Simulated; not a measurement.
# Timings for Si8NH17: PBE and PBE0

Si8NH17 has 26 atoms, and is taken here with a charge of +1 and with spin multiplicity 2. A run at the PBE0-D4/def2-TZVP level (429 basis functions) took 46 s, on 4 threads of an Intel Xeon Platinum 8375C (Ice Lake).

Neighbour distances: Si–Si 2.35 to 2.37 Å, Si–N 1.76 Å, Si–H 1.51 Å, N–H 1.03 Å. Single points, computed with an electronic-structure code. Settings: def2-TZVP (429 functions); unrestricted; no search from other starts. Each run used 4 threads of an Intel Xeon Platinum 8375C (Ice Lake).

| Method | Energy (hartree) | Wall time | Notes |
| --- | --- | --- | --- |
| PBE-D4 | −2379.50729 | 21 s | started from an earlier run |
| PBE0-D4 | −2379.73468 | 46 s |  |

No ratio is drawn from the two times, since the runs differ in settings.

The PBE0-D4 run was launched with `dft run in.yaml --threads 4 --pin off --events-out ev --progress --plain --max-ram 6963MiB`.

Each time is the wall time of a single run on a shared host, where other jobs can slow it. The program was a development build of December 2026, and later builds may differ in speed. Results belong to these settings; their convergence is not shown here.
